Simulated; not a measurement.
# How long does PBE0 take for Sn2Ge?

Sn2Ge has 3 atoms, and is taken here as neutral and with spin multiplicity 3, which need not be its ground state. A run at the PBE0-D4/def2-TZVP level (148 basis functions) finished in 12 s, on 4 threads of an Arm Neoverse V2. Every run below took under a minute.

Neighbour distances: Sn–Ge 2.57 to 2.58 Å. Single points, run with an electronic-structure code. Settings: def2-TZVP (148 functions); unrestricted; no search from other starts; core potential. Hardware for each run: 4 threads of an Arm Neoverse V2.

| Method | Energy (hartree) | Wall time | Notes |
| --- | --- | --- | --- |
| PBE-D4 | −2505.29577 | 4.9 s | started from an earlier run |
| r²SCAN-D4 | −2505.74881 | 14 s | started from an earlier run |
| PBE0-D4 | −2505.35055 | 12 s |  |

No ratio to PBE-D4 is drawn for r²SCAN-D4 or PBE0-D4, because of different settings or a start from an earlier run.

The PBE0-D4 run was launched with `dft run in.yaml --threads 4 --pin off --events-out ev --progress --plain --max-ram 3916MiB`.

Each time is the wall time of a single run on a shared host, where other jobs can slow it. The times of the program are those of a development build of December 2026. The results hold for the settings shown, and need not be converged.
